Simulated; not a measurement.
# KCaCl3 at 2 levels of theory: results, times and hardware

The system is a crystal of composition KCaCl3. A run at the r²SCAN level (20 atoms, 4×3×4 k mesh) finished in 3.1 min, on 1 thread of an Arm Neoverse V2.

Cell: 20 atoms, space group Pnma, edges of 7.592, 10.458 and 7.209 Å, angles of 90°, 28.62 Å³ per atom. Single points with forces and stress, run with an electronic-structure code. Settings: no spin polarisation.

| Method | Basis | k mesh | Gap (eV) | Pressure (GPa) | Largest force (eV/Å) | Wall time | Hardware | Notes |
| --- | --- | --- | --- | --- | --- | --- | --- | --- |
| PBE | PAW, 420 eV | 2×2×4 | 5.67 | 0.8 | 0.013 | 58 s | 1 thread, Arm Neoverse V1 |  |
| r²SCAN | PAW, 500 eV | 4×3×4 | 6.38 | −0.1 | 0.018 | 3.1 min | 1 thread, Arm Neoverse V2 | also populations and field gradients |

No ratio is drawn from the two times, since the runs differ in hardware and settings.

The r²SCAN run was launched with `dft run input.yaml --threads 1 --pin off --max-ram 2560MiB --backend cpu --events-out ev --progress --plain --runs-dir out`.

Times are wall-clock times, each measured once on a shared host, where other jobs can slow it. The times of the program are those of a development build of December 2026. Gaps are read on the k mesh, which can miss the band edges. The results hold for the settings shown, and need not be converged.
